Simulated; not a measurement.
# GaSiH2: results and run times by method

GaSiH2 has 4 atoms, and is taken here with a charge of +1 and with spin multiplicity 3, which need not be its ground state. A run at the CCSDTQ/cc-pVDZ level (55 basis functions) took 44 s, on one NVIDIA H100 GPU and 2 threads of an AMD EPYC 7R13 (Zen 3).

Neighbour distances: Ga–Si 2.53 Å, Si–H 1.50 Å. Single points, computed with an electronic-structure code. Settings: unrestricted.

| Method | Basis | Energy (hartree) | Correlation energy (hartree) | Wall time | Hardware | Notes |
| --- | --- | --- | --- | --- | --- | --- |
| BLYP | cc-pVTZ (105 functions) | −2215.31588 | – | 2.2 s | 1 × NVIDIA H100 + 2 threads, AMD EPYC 7R13 (Zen 3) |  |
| PBE | cc-pVTZ (105 functions) | −2214.79742 | – | 4.7 s | 1 × NVIDIA H100 + 2 threads, AMD EPYC 7R13 (Zen 3) |  |
| r²SCAN | cc-pVTZ (105 functions) | −2215.19865 | – | 2.4 s | 1 × NVIDIA H100 + 2 threads, AMD EPYC 7R13 (Zen 3) |  |
| HF | cc-pVTZ (105 functions) | −2213.08930 | – | 3.6 s | 1 thread, AMD EPYC 7R13 (Zen 3) |  |
| B3LYP | cc-pVTZ (105 functions) | −2215.31294 | – | 3.1 s | 1 × NVIDIA H100 + 2 threads, AMD EPYC 7R13 (Zen 3) |  |
| PBE0 | cc-pVTZ (105 functions) | −2214.86335 | – | 2.3 s | 1 × NVIDIA H100 + 2 threads, AMD EPYC 7R13 (Zen 3) |  |
| ωB97M-V | cc-pVTZ (105 functions) | −2215.10272 | – | 3.0 s | 1 × NVIDIA H100 + 2 threads, AMD EPYC 7R13 (Zen 3) |  |
| B2PLYP | cc-pVTZ (105 functions) | −2214.70334 | – | 3.0 s | 1 × NVIDIA H100 + 2 threads, AMD EPYC 7R13 (Zen 3) | 19 frozen orbitals |
| RPA@PBE | cc-pVTZ (105 functions) | −2213.35675 | −0.30362 | 3.8 s | 1 × NVIDIA H100 + 2 threads, AMD EPYC 7R13 (Zen 3) | 19 frozen orbitals |
| CCSD(T) | cc-pVTZ (105 functions) | −2213.25500 | −0.16567 | 4.5 s | 1 × NVIDIA H100 + 2 threads, AMD EPYC 7R13 (Zen 3) | 19 frozen orbitals |
| CCSDT(Q) | cc-pVTZ (105 functions) | −2213.25668 | −0.16734 | 10 s | 1 × NVIDIA H100 + 2 threads, AMD EPYC 7R13 (Zen 3) | 19 frozen orbitals |
| CCSDTQ | cc-pVDZ (55 functions) | −2213.14958 | −0.14457 | 44 s | 1 × NVIDIA H100 + 2 threads, AMD EPYC 7R13 (Zen 3) | 19 frozen orbitals |

No ratio to PBE/cc-pVTZ is drawn for the higher levels, because of different settings or searches for a lower state. CCSDT(Q)/cc-pVTZ lies 1.68 millihartree below CCSD(T)/cc-pVTZ.

The CCSDTQ/cc-pVDZ run was launched with `dft run in.yaml --threads 2 --pin off --events-out ev --progress --plain --max-ram 15360MiB --backend cuda --devices 0, --max-vram 18GiB`.

Times are wall-clock times, each measured once on a host shared with other jobs, which makes it rough. Other jobs may have used the GPU too. The times of the program are those of a development build of December 2026. Unless noted, its times include a search for a lower state from other starts. The results hold for the settings shown, and need not be converged.
